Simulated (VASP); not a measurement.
# Timings for TaNbO6: LDA, r²SCAN and more

The system is a crystal of composition TaNbO6. A relaxation of cell and atoms at the r²SCAN-D4 level (8 atoms, 5×5×3 k mesh) finished in 20 min in VASP, with 1 MPI rank on an Intel Xeon.

Starting cell: 8 atoms, space group P4/mmm, edges of 4.052, 4.052 and 8.100 Å, angles of 90°, 16.62 Å³ per atom. Relaxations of cell and atoms, computed with VASP 6.6.1. Settings: plane waves to 600 eV with PAW (Nb_sv, O, Ta_pv); no spin polarisation. Each run used 1 MPI rank on an Intel Xeon.
- LDA (5×5×3 mesh): 5.4 min; relaxed volume 14.79 Å³/atom, no gap
- PBEsol (6×6×3 mesh): 12 min; relaxed volume 15.06 Å³/atom, no gap
- r²SCAN-D4 (5×5×3 mesh): 20 min; relaxed volume 15.05 Å³/atom, no gap

No ratio to LDA is drawn for r²SCAN-D4, since the runs differ in settings. The cell relaxes to 15.05 Å³ per atom with r²SCAN-D4, against 14.79 with LDA. The time of r²SCAN-D4 includes a first step with PBE, which took 49 s.

Each step of the r²SCAN-D4 run was launched with `mpirun -np 1 vasp_std > vasp.out`.

Times are wall-clock times, each measured once on a host shared with other jobs, which makes it rough. The results hold for the settings shown, and need not be converged.
